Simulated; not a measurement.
GeSi6: results and run times by method

GeSi6 has 7 atoms, and is taken here as neutral and with spin multiplicity 5, which need not be its ground state. A run at the CCSD(T)/def2-SVP level (140 basis functions) took 50 s, on 4 threads of an Arm Neoverse V1, building on an earlier run. Every run below took under a minute.

Neighbour distances: Ge–Si 2.51 to 2.75 Å, Si–Si 2.37 to 2.52 Å. Single points, run with an electronic-structure code. Settings: unrestricted; no search from other starts. Hardware for each run: 4 threads of an Arm Neoverse V1.

Method     Basis                      Energy (hartree)  Correlation energy (hartree)  Wall time  Notes
PBE-D4     def2-TZVP (270 functions)  −3812.79661       –                             9.0 s      started from an earlier run
B97M-V     def2-TZVP (270 functions)  −3813.11469       –                             35 s       started from an earlier run
r²SCAN-D4  def2-TZVP (270 functions)  −3813.78025       –                             26 s       started from an earlier run
HF         STO-3G (72 functions)      −3765.11566       –                             1.6 s
PBE0-D4    def2-TZVP (270 functions)  −3812.97630       –                             23 s       started from an earlier run
MP2        def2-TZVP (270 functions)  −3809.75849       −0.92180                      22 s       39 frozen orbitals; started from an earlier run
CCSD(T)    def2-SVP (140 functions)   −3808.80364       −0.84036                      50 s       39 frozen orbitals; started from an earlier run

No ratio to PBE-D4/def2-TZVP is drawn for the higher levels, because of different settings or a start from an earlier run. ⟨S²⟩ of the unrestricted determinant reaches 6.17, against 6.00 for a pure spin state.

The CCSD(T)/def2-SVP run was launched with:
    dft run in.yaml --threads 4 --pin off --events-out ev --progress --plain --max-ram 4787MiB

Times are wall-clock times, each measured once on a host shared with other jobs, which makes it rough. The program was a development build of December 2026, and later builds may differ in speed. The results hold for the settings shown, and need not be converged.
